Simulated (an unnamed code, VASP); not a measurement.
Cs3KCl4: results and run times by method

The system is a crystal of composition Cs3KCl4. A relaxation of cell and atoms at the r²SCAN+rVV10 level (8 atoms, 4×4×4 k mesh) needed 87 s in the unnamed code, on 4 threads of an Arm Neoverse V1.

Starting cell: 8 atoms, space group I-42m, edges of 9.053 Å, angles of 130.8°, 130.8° and 72.1°, 51.94 Å³ per atom. Relaxation of cell and atoms, computed with the unnamed code. Settings: plane waves to 500 eV with PAW; a 4×4×4 k mesh; no spin polarisation. r²SCAN+rVV10 took 87 s on 4 threads of an Arm Neoverse V1. Result: relaxed volume 53.02 Å³/atom, gap 4.79 eV.

The cell is the same as at the start above. Single point with forces and stress, run with VASP 6.6.1. Settings: plane waves to 500 eV with PAW (Cl, Cs_sv, K_sv); a 4×4×4 k mesh; no spin polarisation. PBEsol result: gap 4.46 eV, pressure 0.1 GPa.

The r²SCAN+rVV10 run was launched with:
    dft run input.yaml --threads 4 --pin off --max-ram 4608MiB --backend cpu --events-out ev --progress --plain --runs-dir out

Each time is the wall time of a single run on a host shared with other jobs, which makes it rough. The unnamed code was a development build of December 2026, and later builds may differ in speed. Gaps are read on the k mesh, which can miss the band edges. Results belong to these settings; their convergence is not shown here.
